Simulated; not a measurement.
How long does r²SCAN take for LiCuP2O6?

The system is a crystal of composition LiCuP2O6. A run at the r²SCAN level (20 atoms, 4×4×6 k mesh) took 3.0 min, on 1 thread of an Arm Neoverse V1.

Cell: 20 atoms, space group C2/c, edges of 7.579, 7.579 and 4.785 Å, angles of 105.5°, 105.5° and 91.8°, 12.68 Å³ per atom. Single points with forces, stress, populations and field gradients, computed with an electronic-structure code. Settings: a 4×4×6 k mesh; no spin polarisation. Hardware for each run: 1 thread of an Arm Neoverse V1.

Method  Basis        Gap (eV)  Pressure (GPa)  Largest force (eV/Å)  Wall time  Notes
PBE     PAW, 420 eV  2.29      0.8             0.162                 95 s       also fields on a grid
r²SCAN  PAW, 500 eV  2.56      −4.5            0.537                 3.0 min

No cost ratio is given, since the runs differ in settings.

The r²SCAN run was launched with:
    dft run input.yaml --threads 1 --pin off --max-ram 2560MiB --backend cpu --events-out ev --progress --plain --runs-dir out

Each time is the wall time of a single run on a shared host, where other jobs can slow it. The times of the program are those of a development build of December 2026. Gaps are read on the k mesh, which can miss the band edges. The results hold for the settings shown, and need not be converged.
